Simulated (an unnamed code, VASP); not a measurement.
# Li2CdSiS4 at 2 levels of theory: results, times and hardware

The system is a crystal of composition Li2CdSiS4. A relaxation of cell and atoms at the r²SCAN+rVV10 level (8 atoms, 6×6×6 k mesh) finished in 2.5 h in VASP, with 1 MPI rank on an Intel Xeon (Emerald Rapids).

Starting cell: 8 atoms, space group I-4, edges of 6.559 Å, angles of 129.6°, 129.6° and 74.1°, 20.43 Å³ per atom. Relaxation of cell and atoms, run with VASP 6.6.1. Settings: plane waves to 830 eV with PAW (Cd, Li_sv, S, Si); a 6×6×6 k mesh; no spin polarisation. r²SCAN+rVV10 took 2.5 h with 1 MPI rank on an Intel Xeon (Emerald Rapids). Result: relaxed volume 20.53 Å³/atom, gap 3.78 eV.

The time of r²SCAN+rVV10 includes a first relaxation with PBE, which took 25 min.

Starting cell: 8 atoms, space group I-4, edges of 6.280 Å, angles of 131.8°, 131.8° and 70.5°, 16.85 Å³ per atom. Relaxation of cell and atoms, run with the unnamed code. Settings: plane waves to 420 eV with PAW; a 6×6×6 k mesh; no spin polarisation. PBEsol result: relaxed volume 20.43 Å³/atom, gap 3.18 eV.

Each step of the r²SCAN+rVV10 run was launched with `mpirun -np 1 vasp_std > vasp.out`.

Times are wall-clock times, each measured once on a shared host, where other jobs can slow it. Gaps are read on the k mesh, which can miss the band edges. The results hold for the settings shown, and need not be converged.
